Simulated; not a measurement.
# NaAl36N36 at 2 levels of theory: results, times and hardware

The system is a supercell of composition NaAl36N36 with a charge of +1 per cell. A run at the HSE06 level (73 atoms, 1×1×1 shifted k mesh) needed 61 s, on 8 threads of an AMD EPYC 7R43 (Zen 3). Every run below took under five minutes.

Cell: 73 atoms, edges of 9.389, 9.389 and 10.035 Å, angles of 90°, 90° and 120°, 10.49 Å³ per atom. Single points with forces, computed with an electronic-structure code. Settings: a 1×1×1 shifted k mesh; no spin polarisation. Each run used 8 threads of an AMD EPYC 7R43 (Zen 3).

| Method | Basis | Gap (eV) | Largest force (eV/Å) | Wall time |
| --- | --- | --- | --- | --- |
| r²SCAN | PAW (an earlier set), 500 eV | 5.99 | 0.115 | 7.8 s |
| HSE06 | PAW (an earlier set), 420 eV | 6.72 | 0.121 | 61 s |

No ratio is drawn from the two times, since the runs differ in settings.

The HSE06 run was launched with `dft run input.yaml --threads 8 --pin off --max-ram 19783MiB --backend cpu --events-out ev --progress --plain --runs-dir out`.

Each time is the wall time of a single run on a shared host, where other jobs can slow it. The times of the program are those of a development build of December 2026. Gaps lie between the cell's highest filled and lowest empty level on the k mesh. The 1×1×1 mesh is coarse, and a denser one would cost more. The results hold for the settings shown, and need not be converged.
